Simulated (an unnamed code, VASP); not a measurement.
# The cost of calculations on AuGeAs

The system is a crystal of composition AuGeAs. A run at the HSE06 level (6 atoms, 4×4×4 k mesh) took 3.6 min in the unnamed code, on 4 threads of an Arm Neoverse V1.

Cell: 6 atoms, space group C2, edges of 4.891, 4.891 and 6.338 Å, angles of 111.8°, 111.8° and 79.7°, 21.77 Å³ per atom. Single points with forces and stress, run with the unnamed code. Settings: no spin polarisation. Hardware for each run: 4 threads of an Arm Neoverse V1.

| Method | Basis | k mesh | Gap (eV) | Pressure (GPa) | Largest force (eV/Å) | Wall time | Notes |
| --- | --- | --- | --- | --- | --- | --- | --- |
| PBE | PAW, 420 eV | 6×6×6 | 0.25 | 3.0 | 0.117 | 23 s | also bands on a path |
| r²SCAN | PAW, 500 eV | 6×6×6 | 0.44 | 0.0 | 0.005 | 41 s | also bands on a path and fields on a grid |
| HSE06 | PAW, 420 eV | 4×4×4 | 0.85 | −0.2 | 0.090 | 3.6 min | also bands on a path and fields on a grid |
| LC-ωPBE | PAW, 420 eV | 4×4×4 | 4.44 | −6.0 | 0.246 | 2.4 min |  |
| PBE0 | PAW, 420 eV | 4×4×4 | 1.37 | −0.4 | 0.093 | 3.7 min | also bands on a path |

No ratio to PBE is drawn for the higher levels, since the runs differ in settings.

The cell is the same as above. Single points with forces and stress, run with VASP 6.6.1. Settings: no spin polarisation.

| Method | Basis | k mesh | Gap (eV) | Pressure (GPa) | Largest force (eV/Å) | Notes |
| --- | --- | --- | --- | --- | --- | --- |
| PBEsol | PAW (As, Au, Ge_d), 500 eV | 4×4×4 shifted | 0.38 | −1.2 | 0.199 |  |
| r²SCAN | PAW (As, Au, Ge_d), 550 eV | 4×4×4 | 0.61 | −0.1 | 0.023 | also fields on a grid |
| PBE0 | PAW (As, Au, Ge_d), 410 eV | 4×4×2 | 1.46 | −0.8 | 0.272 | also fields on a grid |

Starting cell: 6 atoms, space group C2, edges of 4.962, 4.962 and 6.402 Å, angles of 111.7°, 111.7° and 79.1°, 22.63 Å³ per atom. Relaxations of cell and atoms, computed with the unnamed code. Settings: a 6×6×4 k mesh; no spin polarisation. Each run used 4 threads of an Arm Neoverse V1.

| Method | Basis | Relaxed volume (Å³/atom) | Gap (eV) | Wall time |
| --- | --- | --- | --- | --- |
| LDA | PAW, 420 eV | 20.60 | 0.47 | 49 s |
| r²SCAN | PAW, 500 eV | 21.77 | 0.53 | 96 s |

No cost ratio is given, since the runs differ in settings.

The HSE06 run was launched with `dft run input.yaml --threads 4 --pin off --max-ram 5529MiB --backend cpu --events-out ev --progress --plain --runs-dir out`.

Each time is the wall time of a single run on a shared host, where other jobs can slow it. The unnamed code was a development build of December 2026, and later builds may differ in speed. Gaps are read on the k mesh, which can miss the band edges. The results hold for the settings shown, and need not be converged.
